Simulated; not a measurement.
# Cd2O2: results and run times by method

Cd2O2 has 4 atoms, and is taken here with a charge of +1 and with spin multiplicity 2. A run at the PBE0-D4/def2-TZVP level (142 basis functions) took 2.9 s, on 4 threads of an Arm Neoverse V1, building on an earlier run. Every run below took under ten seconds.

Neighbour distances: Cd–Cd 2.94 Å, Cd–O 2.30 Å, O–O 1.33 Å. Single points, run with an electronic-structure code. Settings: def2-TZVP (142 functions); unrestricted; no search from other starts; core potential; started from an earlier run. Each one ran with 4 threads of an Arm Neoverse V1.

| Method | Energy (hartree) | Wall time |
| --- | --- | --- |
| PBE-D4 | −485.55888 | 2.2 s |
| r²SCAN-D4 | −485.72440 | 4.9 s |
| PBE0-D4 | −485.50393 | 2.9 s |

No ratio to PBE-D4 is drawn for r²SCAN-D4 or PBE0-D4, because of a start from an earlier run.

The PBE0-D4 run was launched with `dft run in.yaml --threads 4 --pin off --events-out ev --progress --plain --max-ram 3916MiB`.

Times are wall-clock times, each measured once on a shared host, where other jobs can slow it. The times of the program are those of a development build of December 2026. Results belong to these settings; their convergence is not shown here.
